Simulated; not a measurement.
CH5FGeO: results and run times by method

CH5FGeO (SMILES FC[O][GeH3]) has 9 atoms, and is taken here as neutral and with spin multiplicity 1. A run at the CCSD(T)/def2-TZVPP level (211 basis functions) finished in 71 s, on 4 threads of an AMD EPYC 7B13 (Zen 3).

Neighbour distances include: Ge–O 1.80 Å, C–F 1.39 Å, C–O 1.36 Å, Ge–H 1.53 to 1.54 Å. Single points, run with an electronic-structure code. Each one ran with 4 threads of an AMD EPYC 7B13 (Zen 3).

Method     Basis                       Energy (hartree)  Correlation energy (hartree)  HOMO–LUMO gap (eV)  Dipole (D)  Wall time  Notes
BLYP-D4    def2-TZVPP (211 functions)  −2293.30120       –                             6.20                –           1.3 s
revPBE-D4  def2-TZVPP (211 functions)  −2293.06117       –                             6.26                –           1.3 s
B97M-V     def2-TZVPP (211 functions)  −2292.83378       –                             6.87                –           5.0 s
r²SCAN-D4  def2-TZVPP (211 functions)  −2293.16822       –                             6.87                1.53        2.9 s      also forces
HF         cc-pVTZ-DK (203 functions)  −2312.42310       –                             –                   1.78        3.6 s      unrestricted; also forces
BHLYP-D4   def2-TZVPP (211 functions)  −2293.16634       –                             11.04               –           2.1 s
HSE06-D4   def2-TZVPP (211 functions)  −2292.78517       –                             7.85                –           2.1 s
PBE0-D4    def2-TZVPP (211 functions)  −2292.79492       –                             8.64                –           2.2 s
B2PLYP     def2-TZVPP (211 functions)  −2292.77127       –                             –                   –           3.2 s      12 frozen orbitals
MP2        def2-QZVPP (410 functions)  −2291.83605       −1.23594                      –                   –           13 s       12 frozen orbitals
RPA@PBE    def2-TZVPP (211 functions)  −2291.92469       −1.44644                      –                   –           3.2 s      12 frozen orbitals
CCSD(T)    def2-TZVPP (211 functions)  −2291.51987       −0.97211                      –                   –           71 s       12 frozen orbitals

At the same numerical settings on the same kind of machine, B2PLYP/def2-TZVPP took about 2.4 times as long as BLYP-D4/def2-TZVPP, RPA@PBE/def2-TZVPP about 2.5 times and CCSD(T)/def2-TZVPP about 54 times. No ratio to BLYP-D4/def2-TZVPP is drawn for r²SCAN-D4/def2-TZVPP or MP2/def2-QZVPP, since the runs differ in settings.

The CCSD(T)/def2-TZVPP run was launched with:
    dft run in.yaml --threads 4 --pin off --events-out ev --progress --plain --max-ram 10444MiB

Each time is the wall time of a single run on a shared host, where other jobs can slow it. The program was a development build of December 2026, and later builds may differ in speed. Unless noted, its times include a search for a lower state from other starts. The results hold for the settings shown, and need not be converged.
